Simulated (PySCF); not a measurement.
# How long does M06-L take for EuI2?

EuI2 has 3 atoms, and is taken here with a charge of +1 and with spin multiplicity 1. A run at the M06-L level (85 basis functions) finished in 9.0 s in PySCF, on 2 threads of an Intel Xeon at 2.8 GHz (Skylake/Cascade Lake), building on an earlier run. Every run below took under ten seconds.

Neighbour distances: Eu–I 2.76 Å. Single points with forces, computed with PySCF 2.14.0. Settings: Eu lcecp-1-SVP with ECP52, I def2-SVP with ECP28 (85 functions); density fitting; 6 f electrons in the core, outside the multiplicity; started from an earlier run. Each one ran with 2 threads of an Intel Xeon at 2.8 GHz (Skylake/Cascade Lake).

| Method | Energy (hartree) | HOMO–LUMO gap (eV) | Wall time |
| --- | --- | --- | --- |
| revPBE | −630.72101 | 2.59 | 7.7 s |
| M06-L | −630.93924 | 3.26 | 9.0 s |

No cost ratio is given, because of a start from an earlier run.

The M06-L run was launched with `OMP_NUM_THREADS=2 python run.py`.

Times are wall-clock times, each measured once on a host shared with other jobs, which makes it rough. The results hold for the settings shown, and need not be converged.
